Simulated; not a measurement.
# C6H9NS at 2 levels of theory: results, times and hardware

C6H9NS (SMILES CSCn1cccc1) has 17 atoms, and is taken here as neutral and with spin multiplicity 1. A run at the r²SCAN-D4/def2-SVP level (161 basis functions) needed 2.4 s, on 4 threads of an Arm Neoverse V1. Every run below took under ten seconds.

Neighbour distances: C–S 1.81 to 1.86 Å, C–N 1.36 to 1.41 Å, C–C 1.36 to 1.41 Å, C–H 1.07 to 1.09 Å. Single points, run with an electronic-structure code. Each run used 4 threads of an Arm Neoverse V1.

| Method | Basis | Energy (hartree) | Wall time | Notes |
| --- | --- | --- | --- | --- |
| r²SCAN-D4 | def2-SVP (161 functions) | −686.44421 | 2.4 s | no search from other starts |
| HF | STO-3G (53 functions) | −676.55785 | 0.24 s |  |

No cost ratio is given, since the runs differ in settings.

The r²SCAN-D4/def2-SVP run was launched with `dft run input.yaml --threads 4 --pin off --max-ram 7830MiB --events-out events.jsonl --progress --plain --runs-dir runs`.

Times are wall-clock times, each measured once on a shared host, where other jobs can slow it. The times of the program are those of a development build of December 2026. Unless noted, its times include a search for a lower state from other starts. Results belong to these settings; their convergence is not shown here.
